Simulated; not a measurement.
# Timings for C4H10Cl2GaN: LDA, CCSD(T) and more

C4H10Cl2GaN (SMILES CC(C)(C)[NH][Ga]([Cl])[Cl]) has 18 atoms, and is taken here as neutral and with spin multiplicity 1. A run at the CCSD(T)/def2-TZVPP level (427 basis functions) took 29 s, on one NVIDIA H100 GPU and 4 threads of an AMD EPYC 7R13 (Zen 3). Every run below took under a minute.

Neighbour distances include: Ga–Cl 2.13 Å, Ga–N 1.79 Å, C–N 1.46 Å, C–C 1.52 to 1.53 Å. Single points, computed with an electronic-structure code. Each one ran with one NVIDIA H100 GPU and 4 threads of an AMD EPYC 7R13 (Zen 3).

| Method | Basis | Energy (hartree) | Correlation energy (hartree) | HOMO–LUMO gap (eV) | Dipole (D) | Wall time | Notes |
| --- | --- | --- | --- | --- | --- | --- | --- |
| LDA | def2-TZVPP (427 functions) | −3050.76721 | – | 4.06 | – | 6.0 s |  |
| revPBE-D4 | def2-TZVPP (427 functions) | −3058.37313 | – | 4.21 | – | 3.8 s |  |
| B97M-V | def2-TZVPP (427 functions) | −3058.09998 | – | 4.70 | – | 4.5 s |  |
| r²SCAN-D4 | def2-TZVPP (427 functions) | −3058.51526 | – | 4.70 | 3.30 | 4.0 s | also forces |
| HSE06-D4 | def2-TZVPP (427 functions) | −3057.88026 | – | 5.62 | – | 6.5 s |  |
| PBE0-D4 | def2-TZVPP (427 functions) | −3057.90992 | – | 6.40 | – | 3.9 s |  |
| r²SCANh-D4 | def2-TZVPP (427 functions) | −3058.49468 | – | 5.52 | – | 4.2 s |  |
| B2PLYP | def2-TZVPP (427 functions) | −3057.88910 | – | – | – | 5.0 s | 24 frozen orbitals |
| MP2 | def2-QZVPP (814 functions) | −3056.18151 | −1.85827 | – | – | 13 s | 24 frozen orbitals |
| RPA@PBE | def2-TZVPP (427 functions) | −3056.59787 | −2.45344 | – | – | 6.0 s | 24 frozen orbitals |
| CCSD(T) | def2-TZVPP (427 functions) | −3055.89697 | −1.64894 | – | – | 29 s | 24 frozen orbitals |

No ratio to LDA/def2-TZVPP is drawn for the higher levels, because of different settings or a GPU on a shared host.

The CCSD(T)/def2-TZVPP run was launched with `dft run in.yaml --threads 4 --pin off --events-out ev --progress --plain --max-ram 66560MiB --backend cuda --devices 0, --max-vram 37GiB`.

Times are wall-clock times, each measured once on a host shared with other jobs, which makes it rough. Other jobs may have used the GPU too. The times of the program are those of a development build of December 2026. Unless noted, its times include a search for a lower state from other starts. The results hold for the settings shown, and need not be converged.
